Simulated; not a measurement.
# What PBE and CCSD(T) cost for Ge2H3OCl3

Ge2H3OCl3 has 9 atoms, and is taken here as neutral and with spin multiplicity 1. A run at the CCSD(T)/def2-TZVPP level took 91 s, on 8 threads of an Intel Xeon 6975P-C (Granite Rapids).

Neighbour distances: Ge–Cl 2.12 to 2.14 Å, Ge–O 1.73 to 1.80 Å, Ge–H 1.53 to 1.54 Å. Single points, run with an electronic-structure code. Settings: def2-TZVPP. Hardware for each run: 8 threads of an Intel Xeon 6975P-C (Granite Rapids).

| Method | Energy (hartree) | Dipole (D) | Wall time | Notes |
| --- | --- | --- | --- | --- |
| LDA | −5600.56630 | 2.21 | 1.1 s | also forces |
| PBE-D4 | −5610.62191 | 2.14 | 1.6 s | also forces |
| B97M-V | −5610.74031 | 2.06 | 4.2 s | also forces |
| r²SCAN-D4 | −5611.75182 | 2.21 | 2.5 s | also forces |
| B3LYP-D4 | −5612.04012 | 2.20 | 3.9 s | also forces |
| PBE0-D4 | −5610.84148 | 2.22 | 3.9 s | also forces |
| ωB97M-V | −5611.57056 | 2.21 | 6.8 s | also forces |
| PBE-QIDH | −5609.92534 | – | 4.4 s |  |
| MP2 | −5607.40770 | – | 3.0 s |  |
| CCSD(T) | −5607.51062 | – | 91 s |  |

With matching settings and hardware, r²SCAN-D4 took about 1.6 times as long as PBE-D4, and ωB97M-V about 4.3 times. No ratio to PBE-D4 is drawn for PBE-QIDH, MP2 or CCSD(T), since the runs differ in settings.

The CCSD(T) run was launched with `dft run input.yaml --threads 8 --pin off --max-ram 18432MiB --backend cpu --events-out ev --progress --plain --runs-dir out`.

Times are wall-clock times, each measured once on a shared host, where other jobs can slow it. The program was a development build of December 2026, and later builds may differ in speed. Unless noted, its times include a search for a lower state from other starts. Results belong to these settings; their convergence is not shown here.
